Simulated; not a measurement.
# Ba3O3: results and run times by method

Ba3O3 has 6 atoms, and is taken here with a charge of −1 and with spin multiplicity 2. A run at the RPA@PBE/def2-TZVPD level (240 basis functions) needed 20 s, on 4 threads of an Arm Neoverse V2, building on an earlier run.

Neighbour distances: Ba–Ba 4.19 to 4.22 Å, Ba–O 2.27 to 2.31 Å. Single points, run with an electronic-structure code. Settings: def2-TZVPD (240 functions); unrestricted; no search from other starts; core potential; started from an earlier run. Each one ran with 4 threads of an Arm Neoverse V2.

| Method | Energy (hartree) | Correlation energy (hartree) | Wall time | Notes |
| --- | --- | --- | --- | --- |
| BLYP-D4 | −302.43413 | – | 10 s |  |
| PBE-D4 | −302.35137 | – | 11 s | also forces |
| r²SCAN-D4 | −302.42490 | – | 19 s |  |
| BHLYP-D4 | −302.13267 | – | 25 s |  |
| PBE0-D4 | −302.24839 | – | 21 s |  |
| r²SCAN0-D4 | −302.28353 | – | 24 s |  |
| MP2 | −301.52755 | −1.34055 | 13 s | 3 frozen orbitals |
| RPA@PBE | −302.11405 | −2.02507 | 20 s | 3 frozen orbitals |

No ratio to PBE-D4 is drawn for the higher levels, since the runs differ in settings. The highest filled level lies above zero in at least one run, where the extra charge is then held only by the finite basis.

The RPA@PBE run was launched with `dft run in.yaml --threads 4 --pin off --events-out ev --progress --plain --max-ram 4787MiB`.

Times are wall-clock times, each measured once on a shared host, where other jobs can slow it. The program was a development build of December 2026, and later builds may differ in speed. The results hold for the settings shown, and need not be converged.
